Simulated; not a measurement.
# CH3ISn: results and run times by method

CH3ISn (SMILES [CH3][Sn][I]) has 6 atoms, and is taken here as neutral and with spin multiplicity 1. A run at the CCSD(T)/def2-TZVP level (149 basis functions) needed 35 s, on 1 thread of an Intel Xeon 6975P-C (Granite Rapids).

Neighbour distances: Sn–I 2.76 Å, Sn–C 2.20 Å, C–H 1.10 Å. Single points, computed with an electronic-structure code. Settings: core potential. Each run used 1 thread of an Intel Xeon 6975P-C (Granite Rapids).

| Method | Basis | Energy (hartree) | Correlation energy (hartree) | HOMO–LUMO gap (eV) | Dipole (D) | Wall time | Notes |
| --- | --- | --- | --- | --- | --- | --- | --- |
| PBE0 | def2-TZVPD (179 functions) | −551.95493 | – | 3.67 | 2.83 | 5.4 s | also forces |
| CCSD(T) | def2-TZVP (149 functions) | −550.67187 | −0.97828 | – | – | 35 s | 9 frozen orbitals |

No cost ratio is given, since the runs differ in settings.

Another geometry was used too. Neighbour distances: Sn–I 2.72 Å, Sn–C 2.26 Å, C–H 1.09 Å. Single point, run with an electronic-structure code. Settings: def2-SVP (81 functions); no search from other starts; core potential. r²SCAN-D4 took 1.2 s on 1 thread of an Intel Xeon 6975P-C (Granite Rapids). Result: energy −552.09197 hartree.

The CCSD(T)/def2-TZVP run was launched with `dft run input.yaml --threads 1 --pin off --max-ram 2610MiB --events-out events.jsonl --progress --plain --runs-dir runs`.

Times are wall-clock times, each measured once on a shared host, where other jobs can slow it. The program was a development build of December 2026, and later builds may differ in speed. Unless noted, its times include a search for a lower state from other starts. Results belong to these settings; their convergence is not shown here.
